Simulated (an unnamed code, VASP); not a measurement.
# TlGaSe2 at 2 levels of theory: results, times and hardware

The system is a crystal of composition TlGaSe2. A relaxation of cell and atoms at the r²SCAN+rVV10 level (8 atoms, 6×6×6 k mesh) finished in 4.1 min in the unnamed code, on 4 threads of an Arm Neoverse V1.

Starting cell: 8 atoms, space group I4_1/amd, edges of 6.907 Å, angles of 130.2°, 130.2° and 73.1°, 23.47 Å³ per atom. Relaxation of cell and atoms, computed with the unnamed code. Settings: plane waves to 500 eV with PAW; a 6×6×6 k mesh; no spin polarisation. r²SCAN+rVV10 took 4.1 min on 4 threads of an Arm Neoverse V1. Result: relaxed volume 26.17 Å³/atom, gap 0.28 eV.

The cell is the same as at the start above. Single point with forces and stress, run with VASP 6.6.1. Settings: plane waves to 500 eV with PAW (Ga_d, Se, Tl_d); a 6×6×6 k mesh; no spin polarisation; PBEsol. Result: no gap, pressure 0.0 GPa.

The r²SCAN+rVV10 run was launched with `dft run input.yaml --threads 4 --pin off --max-ram 4608MiB --backend cpu --events-out ev --progress --plain --runs-dir out`.

Times are wall-clock times, each measured once on a shared host, where other jobs can slow it. The unnamed code was a development build of December 2026, and later builds may differ in speed. Gaps are read on the k mesh, which can miss the band edges. The results hold for the settings shown, and need not be converged.
